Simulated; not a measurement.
The cost of calculations on ReCo

The system is a crystal of composition ReCo. A run at the r²SCAN level (2 atoms, 18×18×18 k mesh) needed 43 s, on 1 thread of an Arm Neoverse V1. Every run below took under five minutes.

Cell: 2 atoms, space group R-3m, edges of 4.509 Å, angles of 34.2°, 12.91 Å³ per atom. Single points with forces and stress, run with an electronic-structure code. Settings: an 18×18×18 k mesh. Hardware for each run: 1 thread of an Arm Neoverse V1.

Method  Basis        Gap (eV)  Pressure (GPa)  Net moment (μB)  Wall time  Notes
PBE     PAW, 420 eV  none      2.1             0.92             86 s       spin-polarised; also populations
r²SCAN  PAW, 500 eV  none      −7.3            –                43 s       no spin polarisation

No cost ratio is given, since the runs differ in settings.

The r²SCAN run was launched with:
    dft run input.yaml --threads 1 --pin off --max-ram 2560MiB --backend cpu --events-out ev --progress --plain --runs-dir out

Each time is the wall time of a single run on a host shared with other jobs, which makes it rough. The program was a development build of December 2026, and later builds may differ in speed. The results hold for the settings shown, and need not be converged.
